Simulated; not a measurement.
The cost of calculations on C2H9MoN3O

C2H9MoN3O has 16 atoms, and is taken here as neutral and with spin multiplicity 3, which need not be its ground state. A run at the MP2/def2-TZVPP level (368 basis functions) took 18 s, on one NVIDIA H100 GPU and 2 threads of an AMD EPYC 7R13 (Zen 3). Every run below took under five minutes.

Neighbour distances include: Mo–O 1.91 Å, Mo–N 1.73 to 1.95 Å, C–N 1.42 Å, O–H 0.96 Å. The geometry need not be a minimum. Single points, run with an electronic-structure code. Settings: unrestricted; core potential.

Method   Basis                       Energy (hartree)  Correlation energy (hartree)  Wall time  Hardware                                            Notes
PBE      def2-SVP (160 functions)    −388.68598        –                             31 s       2 threads, AMD EPYC 7R13 (Zen 3)
r²SCAN   def2-SVP (160 functions)    −388.88745        –                             62 s       2 threads, AMD EPYC 7R13 (Zen 3)
B3LYP    def2-SVP (160 functions)    −389.04234        –                             33 s       2 threads, AMD EPYC 7R13 (Zen 3)
PBE0     def2-SVP (160 functions)    −388.63536        –                             26 s       2 threads, AMD EPYC 7R13 (Zen 3)
ωB97M-V  def2-SVP (160 functions)    −388.76180        –                             91 s       2 threads, AMD EPYC 7R13 (Zen 3)
B2PLYP   def2-SVP (160 functions)    −388.49047        –                             40 s       2 threads, AMD EPYC 7R13 (Zen 3)                    10 frozen orbitals
MP2      def2-TZVPP (368 functions)  −388.19771        −1.42118                      18 s       1 × NVIDIA H100 + 2 threads, AMD EPYC 7R13 (Zen 3)  10 frozen orbitals

No ratio to PBE/def2-SVP is drawn for the higher levels, because of different hardware or settings or searches for a lower state. ⟨S²⟩ of the unrestricted determinant reaches 2.39, against 2.00 for a pure spin state.

The MP2/def2-TZVPP run was launched with:
    dft run in.yaml --threads 2 --pin off --events-out ev --progress --plain --max-ram 34560MiB --backend cuda --devices 0, --max-vram 37GiB

Times are wall-clock times, each measured once on a shared host, where other jobs can slow it. Other jobs may have used the GPU too. The program was a development build of December 2026, and later builds may differ in speed. Unless noted, its times include a search for a lower state from other starts. Results belong to these settings; their convergence is not shown here.
